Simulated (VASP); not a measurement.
# Timings for Be2CoO3: PBE and r²SCAN

The system is a crystal of composition Be2CoO3. A run at the r²SCAN level (6 atoms, 12×12×12 k mesh) took 48 min in VASP, with 1 MPI rank on an AMD EPYC (Zen 5).

Cell: 6 atoms, space group R-3m, edges of 4.312 Å, angles of 72.8°, 11.87 Å³ per atom. Single points with forces, stress, populations and fields on a grid, run with VASP 6.6.1. Settings: a 12×12×12 k mesh; spin-polarised.
- PBE (plane waves to 600 eV with PAW (Be, Co, O)): 9.4 min with 1 MPI rank on an Intel Xeon; no gap, pressure −0.1 GPa, largest force 0.040 eV/Å, net moment 2.66 μB
- r²SCAN (plane waves to 660 eV with PAW (Be, Co, O)): 48 min with 1 MPI rank on an AMD EPYC (Zen 5); no gap, pressure −2.5 GPa, largest force 0.089 eV/Å, net moment 3.00 μB

No cost ratio is given, since the runs differ in hardware and settings. The time of r²SCAN includes a first step with PBE, which took 14 min.

Each step of the r²SCAN run was launched with `mpirun -np 1 vasp_std > vasp.out`.

Each time is the wall time of a single run on a shared host, where other jobs can slow it. The results hold for the settings shown, and need not be converged.
